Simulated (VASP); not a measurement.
# Timings for RaAg2: PBE, HSE06 and more

The system is a crystal of composition RaAg2. A run at the HSE06 level (3 atoms, 6×6×6 k mesh) finished in 74 min in VASP, with 4 MPI ranks on an AMD EPYC 9R14 (Zen 4).

Cell: 3 atoms, space group P6/mmm, edges of 4.959, 4.959 and 4.555 Å, angles of 90°, 90° and 120°, 32.34 Å³ per atom. Single points with forces and stress, computed with VASP 6.6.1. Settings: no spin polarisation.

| Method | Basis | k mesh | Gap (eV) | Pressure (GPa) | Wall time | Hardware | Notes |
| --- | --- | --- | --- | --- | --- | --- | --- |
| PBE | PAW (Ag, Ra_sv), 500 eV | 8×8×8 | none | 0.0 | 53 s | 1 MPI rank, Intel Xeon (Emerald Rapids) | also fields on a grid |
| r²SCAN | PAW (Ag, Ra_sv), 550 eV | 8×8×8 | none | −0.9 | 5.8 min | 1 MPI rank, Intel Xeon |  |
| HSE06 | PAW (Ag, Ra_sv), 400 eV | 6×6×6 | none | 0.0 | 74 min | 4 MPI ranks, AMD EPYC 9R14 (Zen 4) |  |

No ratio to PBE is drawn for r²SCAN or HSE06, since the runs differ in hardware and settings. The times of r²SCAN and HSE06 include a first step with PBE, which took 95 s and 11 s.

Each step of the HSE06 run was launched with `mpirun -np 4 vasp_std > vasp.out`.

Times are wall-clock times, each measured once on a host shared with other jobs, which makes it rough. The results hold for the settings shown, and need not be converged.
